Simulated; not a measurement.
# The cost of calculations on MgInH2F

MgInH2F has 5 atoms, and is taken here as neutral and with spin multiplicity 1. A run at the r²SCAN-D4/def2-SVP level (68 basis functions) finished in 1.3 s, on 2 threads of an Arm Neoverse V1.

Neighbour distances: Mg–In 2.79 Å, In–F 2.43 Å, Mg–F 2.01 Å. No bond of normal length joins MgInF, H and H, which come within 0.84 Å. Single points, run with an electronic-structure code. Each one ran with 2 threads of an Arm Neoverse V1.
- r²SCAN-D4 (def2-SVP, 68 functions; no search from other starts; core potential): 1.3 s; energy −491.12672 hartree
- HF (STO-3G, 43 functions): 0.32 s; energy −5979.00441 hartree

No ratio is drawn from the two times, since the runs differ in settings.

The r²SCAN-D4/def2-SVP run was launched with `dft run input.yaml --threads 2 --pin off --max-ram 4350MiB --events-out events.jsonl --progress --plain --runs-dir runs`.

Each time is the wall time of a single run on a host shared with other jobs, which makes it rough. The program was a development build of December 2026, and later builds may differ in speed. Unless noted, its times include a search for a lower state from other starts. The results hold for the settings shown, and need not be converged.
